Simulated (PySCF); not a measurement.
# C5H4K: results and run times by method

C5H4K has 10 atoms, and is taken here with a charge of +1 and with spin multiplicity 1. An NMR calculation at the PBE0/pcSseg-1 level (143 basis functions) needed 9.4 s in PySCF, on 1 thread of an Arm Neoverse V1. Every run below took under a minute.

Neighbour distances: K–C 2.98 to 3.35 Å, C–C 1.22 to 1.45 Å, C–H 1.08 to 1.10 Å. NMR calculation, run with PySCF 2.14.0 (with in-house routines). Settings: pcSseg-1 (143 functions); density fitting. PBE0 took 9.4 s on 1 thread of an Arm Neoverse V1. Result: mean C shielding 122.8 ppm, mean H shielding 28.86 ppm, HOMO–LUMO gap 6.27 eV.

The geometry is the same as above. Single point, computed with PySCF 2.14.0 (with in-house routines). Settings: def2-TZVP (212 functions); density fitting. ωB97X-D3(BJ) took 11 s on 1 thread of an Arm Neoverse V1. Result: energy −792.73477 hartree, HOMO–LUMO gap 9.88 eV.

Each time is the wall time of a single run on a host shared with other jobs, which makes it rough. Results belong to these settings; their convergence is not shown here.
